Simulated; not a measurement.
# What PBE and r²SCAN cost for TaZn3

The system is a crystal of composition TaZn3. A run at the r²SCAN level (4 atoms, 12×12×12 k mesh) took 63 s, on 1 thread of an Intel Xeon Platinum 8488C (Sapphire Rapids). Every run below took under five minutes.

Cell: 4 atoms, space group Pm-3m, edges of 3.926 Å, angles of 90°, 15.13 Å³ per atom. Single points with forces, stress and populations, run with an electronic-structure code. Settings: no spin polarisation.

| Method | Basis | k mesh | Gap (eV) | Pressure (GPa) | Wall time | Hardware | Notes |
| --- | --- | --- | --- | --- | --- | --- | --- |
| PBE | PAW, 420 eV | 9×9×9 | none | 0.0 | 2.4 s | 2 threads, Intel Xeon Platinum 8259CL (Cascade Lake) |  |
| PBEsol | PAW, 420 eV | 12×12×12 | none | −6.0 | 45 s | 1 thread, Intel Xeon Platinum 8488C (Sapphire Rapids) | also bands on a path, DOS and Bader charges |
| r²SCAN | PAW, 500 eV | 12×12×12 | none | −4.1 | 63 s | 1 thread, Intel Xeon Platinum 8488C (Sapphire Rapids) | also bands on a path, DOS, Bader charges and fields on a grid |

No ratio to PBE is drawn for r²SCAN, since the runs differ in hardware and settings.

The r²SCAN run was launched with `dft run input.yaml --threads 1 --pin off --max-ram 2560MiB --backend cpu --events-out ev --progress --plain --runs-dir out`.

Times are wall-clock times, each measured once on a shared host, where other jobs can slow it. The program was a development build of December 2026, and later builds may differ in speed. Results belong to these settings; their convergence is not shown here.
